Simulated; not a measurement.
# How long does r²SCAN take for CH3OSi?

CH3OSi has 6 atoms, and is taken here with a charge of +1 and with spin multiplicity 1. A run at the r²SCAN-D4/def2-SVP level (61 basis functions) finished in 1.4 s, on 1 thread of an Arm Neoverse V1.

Neighbour distances: C–O 1.17 Å, Si–H 1.49 Å, C–H 1.10 to 1.16 Å. No bond of normal length joins CH2O and SiH, which come within 2.15 Å. Single points, computed with an electronic-structure code. Each one ran with 1 thread of an Arm Neoverse V1.
- r²SCAN-D4 (def2-SVP, 61 functions; no search from other starts): 1.4 s; energy −403.92974 hartree
- HF (STO-3G, 22 functions): 0.10 s; energy −398.26060 hartree

No ratio is drawn from the two times, since the runs differ in settings.

The r²SCAN-D4/def2-SVP run was launched with `dft run input.yaml --threads 1 --pin off --max-ram 2610MiB --events-out events.jsonl --progress --plain --runs-dir runs`.

Each time is the wall time of a single run on a host shared with other jobs, which makes it rough. The program was a development build of December 2026, and later builds may differ in speed. Unless noted, its times include a search for a lower state from other starts. Results belong to these settings; their convergence is not shown here.
